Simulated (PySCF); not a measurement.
What B3LYP and PBE0 cost for C5H7FO2

C5H7FO2 (SMILES COC1COC=C1F) has 15 atoms, and is taken here as neutral and with spin multiplicity 1. A TDDFT calculation at the PBE0/def2-SVPD level (225 basis functions) needed 67 s in PySCF, on 1 thread of an Arm Neoverse V1.

Neighbour distances: C–F 1.34 Å, C–O 1.35 to 1.43 Å, C–C 1.33 to 1.54 Å, C–H 1.07 to 1.10 Å. TDDFT calculation with polarisability, run with PySCF 2.14.0 (with in-house routines). Settings: def2-SVPD (225 functions); density fitting. PBE0 (6 singlets and 2 triplets) took 67 s on 1 thread of an Arm Neoverse V1. Result: lowest singlet excitation 5.95 eV, HOMO–LUMO gap 6.78 eV.

Another geometry was used too. Neighbour distances: C–F 1.33 Å, C–O 1.35 to 1.43 Å, C–C 1.34 to 1.53 Å, C–H 1.09 to 1.11 Å. TDDFT calculation with polarisability, run with PySCF 2.14.0 (with in-house routines). Settings: def2-SVPD (225 functions); density fitting; continuum solvent, acetone. B3LYP (6 singlets) took 37 s on 1 thread of an Arm Neoverse V1. Result: lowest singlet excitation 5.85 eV, HOMO–LUMO gap 6.37 eV.

Each time is the wall time of a single run on a shared host, where other jobs can slow it. Results belong to these settings; their convergence is not shown here.
